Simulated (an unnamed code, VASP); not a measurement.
What PBE and HSE06 cost for Ga16N16O

The system is a supercell of composition Ga16N16O with a charge of −2 per cell. A run at the HSE06 level (33 atoms, 1×1×1 shifted k mesh) needed 15 s in the unnamed code, on 8 threads of an AMD EPYC 9R45 (Zen 5).

Cell: 33 atoms, edges of 6.437, 6.437 and 10.487 Å, angles of 90°, 90° and 120°, 11.40 Å³ per atom. Single points with forces, run with the unnamed code. Settings: no spin polarisation. Each one ran with 8 threads of an AMD EPYC 9R45 (Zen 5).

Method  Basis                         k mesh         Gap (eV)  Largest force (eV/Å)  Wall time
LDA     PAW (an earlier set), 420 eV  1×1×1 shifted  2.99      0.310                 1.2 s
PBE     PAW (an earlier set), 420 eV  2×2×2 shifted  2.15      0.222                 2.7 s
r²SCAN  PAW (an earlier set), 500 eV  1×1×1 shifted  3.49      0.316                 2.9 s
HSE06   PAW (an earlier set), 420 eV  1×1×1 shifted  4.58      0.329                 15 s

With matching settings and hardware, HSE06 took about 13 times as long as LDA. No ratio to LDA is drawn for r²SCAN, since the runs differ in settings. The gap is 1.59 eV wider with HSE06 than with LDA. At one k point in this cell, the results of HSE06 may be off.

Cell: 33 atoms, edges of 6.437, 6.437 and 10.487 Å, angles of 90°, 90° and 120°, 11.40 Å³ per atom. Its atoms' positions may differ from those above. Single points with forces and stress, computed with VASP 6.6.1. Settings: plane waves to 520 eV with PAW (Ga_d, N, O); a 1×1×1 k mesh; no spin polarisation.

Method  Largest force (eV/Å)  Hardware                                             Notes
PBE     0.050                 1 MPI rank, AMD EPYC (Zen 5)
PBE0    0.313                 1 × NVIDIA H100 + 1 MPI rank, AMD EPYC 7R13 (Zen 3)  PRECFOCK = Fast

The HSE06 run was launched with:
    dft run input.yaml --threads 8 --pin off --max-ram 19783MiB --backend cpu --events-out ev --progress --plain --runs-dir out

Times are wall-clock times, each measured once on a shared host, where other jobs can slow it. The unnamed code was a development build of December 2026, and later builds may differ in speed. Gaps lie between the cell's highest filled and lowest empty level on the k mesh. The 1×1×1 mesh is coarse, and a denser one would cost more. The results hold for the settings shown, and need not be converged.
